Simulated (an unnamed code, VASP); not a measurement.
# The cost of calculations on LaH

The system is a crystal of composition LaH. A run at the r²SCAN level (4 atoms, 10×10×10 k mesh) finished in 8.5 min in VASP, with 1 MPI rank on an Intel Xeon Platinum 8559C (Emerald Rapids).

Starting cell: 4 atoms, space group R-3m, edges of 8.893 Å, angles of 21.4°, 20.48 Å³ per atom. Relaxation of cell and atoms, run with the unnamed code. Settings: plane waves to 420 eV with PAW; a 7×7×7 k mesh; no spin polarisation; PBE. Result: relaxed volume 20.68 Å³/atom, no gap.

Another cell: 4 atoms, space group R-3m, edges of 3.622, 3.622 and 8.386 Å, angles of 77.5°, 102.5° and 120°, 23.07 Å³ per atom. Single point with forces and stress, run with VASP 6.6.1. Settings: plane waves to 520 eV with PAW (H, La); a 10×10×10 k mesh; no spin polarisation. r²SCAN took 8.5 min with 1 MPI rank on an Intel Xeon Platinum 8559C (Emerald Rapids). Result: no gap, pressure 1.7 GPa, largest force 1.784 eV/Å.

The forces show that the atoms are well away from equilibrium. The time of r²SCAN includes a first step with PBE, which took 1.7 min.

Each step of the r²SCAN run was launched with `mpirun -np 1 vasp_std > vasp.out`.

Times are wall-clock times, each measured once on a shared host, where other jobs can slow it. The unnamed code was a development build of December 2026. The results hold for the settings shown, and need not be converged.
